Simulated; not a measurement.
CH2BClOS: results and run times by method

CH2BClOS (SMILES OB(Cl)C=S) has 7 atoms, and is taken here as neutral and with spin multiplicity 1. A run at the CCSD(T)/def2-TZVPP level (205 basis functions) finished in 99 s, on 2 threads of an Arm Neoverse V1. Every run below took under five minutes.

Neighbour distances include: B–Cl 1.75 Å, C–S 1.61 Å, B–O 1.34 Å, B–C 1.58 Å. Single points, computed with an electronic-structure code. Hardware for each run: 2 threads of an Arm Neoverse V1.

Method        Basis                       Energy (hartree)  Correlation energy (hartree)  HOMO–LUMO gap (eV)  Dipole (D)  Wall time  Notes
BLYP-D4       def2-TZVPP (205 functions)  −997.91220        –                             1.58                –           2.6 s
revPBE-D4     def2-TZVPP (205 functions)  −997.75718        –                             1.58                –           2.5 s
B97M-V        def2-TZVPP (205 functions)  −997.70629        –                             1.98                –           12 s
r²SCAN-D4     def2-TZVPP (205 functions)  −997.80460        –                             1.83                1.09        6.5 s      also forces
CAM-B3LYP-D4  def2-TZVPP (205 functions)  −997.90348        –                             6.20                –           4.5 s
HSE06-D4      def2-TZVPP (205 functions)  −997.46670        –                             2.90                –           4.3 s
PBE0-D4       def2-TZVPP (205 functions)  −997.48901        –                             3.68                –           4.0 s
PBE-QIDH      def2-TZVPP (205 functions)  −997.29321        –                             –                   –           8.5 s      13 frozen orbitals
MP2           def2-QZVPP (371 functions)  −996.71758        −0.91686                      –                   –           24 s       13 frozen orbitals
RPA@PBE       def2-TZVPP (205 functions)  −997.07355        −1.36075                      –                   –           7.0 s      13 frozen orbitals
CCSD(T)       def2-TZVPP (205 functions)  −996.69779        −0.92703                      –                   –           99 s       13 frozen orbitals

With matching settings and hardware, PBE-QIDH/def2-TZVPP took about 3.3 times as long as BLYP-D4/def2-TZVPP, RPA@PBE/def2-TZVPP about 2.7 times and CCSD(T)/def2-TZVPP about 38 times. No ratio to BLYP-D4/def2-TZVPP is drawn for r²SCAN-D4/def2-TZVPP or MP2/def2-QZVPP, since the runs differ in settings.

The CCSD(T)/def2-TZVPP run was launched with:
    dft run in.yaml --threads 2 --pin off --events-out ev --progress --plain --max-ram 4352MiB

Times are wall-clock times, each measured once on a host shared with other jobs, which makes it rough. The program was a development build of December 2026, and later builds may differ in speed. Unless noted, its times include a search for a lower state from other starts. The results hold for the settings shown, and need not be converged.
